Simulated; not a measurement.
# The cost of calculations on YZn8Ga15O32

The system is a supercell of composition YZn8Ga15O32. A run at the HSE06 level (56 atoms, 1×1×1 shifted k mesh) finished in 36 s, on one NVIDIA H100 GPU and 2 threads of an AMD EPYC 7R13 (Zen 3).

Cell: 56 atoms, edges of 8.340 Å, angles of 90°, 10.36 Å³ per atom. Single point with forces, populations and analysis of states, computed with an electronic-structure code. Settings: plane waves to 420 eV with PAW; a 1×1×1 shifted k mesh; no spin polarisation; symmetry off. HSE06 took 36 s on one NVIDIA H100 GPU and 2 threads of an AMD EPYC 7R13 (Zen 3). Result: gap 5.26 eV, largest force 0.268 eV/Å.

Starting cell: 56 atoms, edges of 8.340 Å, angles of 90°, 10.36 Å³ per atom. Its atoms' positions may differ from those above. Relaxation of the atoms, run with an electronic-structure code. Further output: populations. Settings: plane waves to 420 eV with PAW; a 1×1×1 shifted k mesh; no spin polarisation; symmetry off. PBEsol took 17 s on one NVIDIA H100 GPU and 2 threads of an AMD EPYC 7R13 (Zen 3). Result: gap 3.30 eV.

The HSE06 run was launched with `dft run in.yaml --threads 2 --pin off --max-ram 30400MiB --runs-dir r --events-out ev --progress --plain --backend cuda --devices 0, --max-vram 18GiB`.

Each time is the wall time of a single run on a shared host, where other jobs can slow it. Other jobs may have used the GPU too. The program was a development build of December 2026, and later builds may differ in speed. Gaps lie between the cell's highest filled and lowest empty level on the k mesh. The 1×1×1 mesh is coarse, and a denser one would cost more. The results hold for the settings shown, and need not be converged.
